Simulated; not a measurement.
# Timings for MoHO2ClF2: r²SCAN and PBE0

MoHO2ClF2 has 7 atoms, and is taken here as neutral and with spin multiplicity 3, which need not be its ground state. A run at the PBE0/def2-TZVPD level (255 basis functions) needed 42 s, on 2 threads of an Arm Neoverse V2. Every run below took under a minute.

Neighbour distances: Mo–Cl 2.30 Å, Mo–F 1.84 to 1.85 Å, Mo–O 1.64 to 1.84 Å, O–H 0.97 Å. Single point, run with an electronic-structure code. Settings: def2-TZVPD (255 functions); unrestricted; core potential. PBE0 took 42 s on 2 threads of an Arm Neoverse V2. Result: energy −878.89521 hartree.

Another geometry was used too. Neighbour distances: Mo–Cl 2.31 Å, Mo–F 1.85 to 1.86 Å, Mo–O 1.66 to 1.86 Å, O–H 0.97 Å. Single point, computed with an electronic-structure code. Settings: def2-SVP (110 functions); unrestricted; no search from other starts; core potential. r²SCAN-D4 took 6.6 s on 2 threads of an Arm Neoverse V2. Result: energy −878.68050 hartree.

The PBE0/def2-TZVPD run was launched with `dft run input.yaml --threads 2 --pin off --max-ram 5220MiB --events-out events.jsonl --progress --plain --runs-dir runs`.

Each time is the wall time of a single run on a host shared with other jobs, which makes it rough. The program was a development build of December 2026, and later builds may differ in speed. Unless noted, its times include a search for a lower state from other starts. The results hold for the settings shown, and need not be converged.
